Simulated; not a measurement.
# What PBEsol and r²SCAN cost for Si127O

The system is a supercell of composition Si127O with a charge of +1 per cell. A run at the r²SCAN level (128 atoms, 1×1×1 shifted k mesh) needed 31 s, on one NVIDIA GB300 GPU and 8 threads of an Arm Neoverse V2. Every run below took under a minute.

Cell: 128 atoms, edges of 15.366 Å, angles of 60°, 20.04 Å³ per atom. Single point with forces, populations and analysis of states, computed with an electronic-structure code. Settings: plane waves to 500 eV with PAW; a 1×1×1 shifted k mesh; spin-polarised; symmetry off. r²SCAN took 31 s on one NVIDIA GB300 GPU and 8 threads of an Arm Neoverse V2. Result: gap 0.02 eV, largest force 0.193 eV/Å, net moment 0.53 μB.

Starting cell: 128 atoms, edges of 15.366 Å, angles of 60°, 20.04 Å³ per atom. Its atoms' positions may differ from those above. Relaxation of the atoms, run with an electronic-structure code. Further output: populations. Settings: plane waves to 420 eV with PAW; a 1×1×1 shifted k mesh; spin-polarised; symmetry off. PBEsol took 26 s on one NVIDIA GB200 GPU and 8 threads of an Arm Neoverse V2. Result: no gap.

The r²SCAN run was launched with `dft run in.yaml --threads 8 --pin off --max-ram 118750MiB --runs-dir r --events-out ev --progress --plain --backend cuda --devices 0,`.

Each time is the wall time of a single run on a host shared with other jobs, which makes it rough. Other jobs may have used the GPU too. The program was a development build of December 2026, and later builds may differ in speed. With spin, its times can include a search for a lower state. Gaps lie between the cell's highest filled and lowest empty level on the k mesh. The 1×1×1 mesh is coarse, and a denser one would cost more. Some runs may not have reached the lowest state. The results hold for the settings shown, and need not be converged.
